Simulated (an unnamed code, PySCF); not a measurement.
# How long does CCSD(T) take for C6H9P?

C6H9P (SMILES Cc1ccp(C)c1) has 16 atoms, and is taken here as neutral and with spin multiplicity 1. A run at the CCSD(T)/def2-SVP level (147 basis functions) needed 32 s in the unnamed code, on 4 threads of an Arm Neoverse V1.

Neighbour distances: C–P 1.81 to 1.87 Å, C–C 1.36 to 1.50 Å, C–H 1.09 to 1.10 Å. Single points, computed with the unnamed code. Each one ran with 4 threads of an Arm Neoverse V1.

| Method | Basis | Energy (hartree) | Correlation energy (hartree) | Wall time | Notes |
| --- | --- | --- | --- | --- | --- |
| MP2 | def2-TZVPP (354 functions) | −574.39099 | −1.13719 | 11 s | 11 frozen orbitals |
| CCSD(T) | def2-SVP (147 functions) | −573.91587 | −1.03728 | 32 s | 11 frozen orbitals |

No ratio is drawn from the two times, since the runs differ in settings.

Another geometry was used too. Neighbour distances: C–P 1.80 to 1.85 Å, C–C 1.36 to 1.50 Å, C–H 1.09 to 1.10 Å. NMR calculation, computed with PySCF 2.14.0 (with in-house routines). Settings: pcSseg-1 (171 functions); density fitting; continuum solvent, cyclohexane; PBE0. Result: mean C shielding 81.3 ppm, mean H shielding 27.78 ppm, HOMO–LUMO gap 5.43 eV.

Another geometry was used too. Neighbour distances: C–P 1.80 to 1.86 Å, C–C 1.34 to 1.49 Å, C–H 1.08 to 1.09 Å. Single point, run with the unnamed code. Settings: def2-SVP (147 functions); no search from other starts. r²SCAN-D4 took 2.1 s on 4 threads of an Arm Neoverse V1. Result: energy −574.93649 hartree.

The CCSD(T)/def2-SVP run was launched with `dft run input.yaml --threads 4 --pin off --max-ram 7830MiB --events-out events.jsonl --progress --plain --runs-dir runs`.

Each time is the wall time of a single run on a shared host, where other jobs can slow it. The unnamed code was a development build of December 2026, and later builds may differ in speed. Unless noted, its times include a search for a lower state from other starts. Results belong to these settings; their convergence is not shown here.
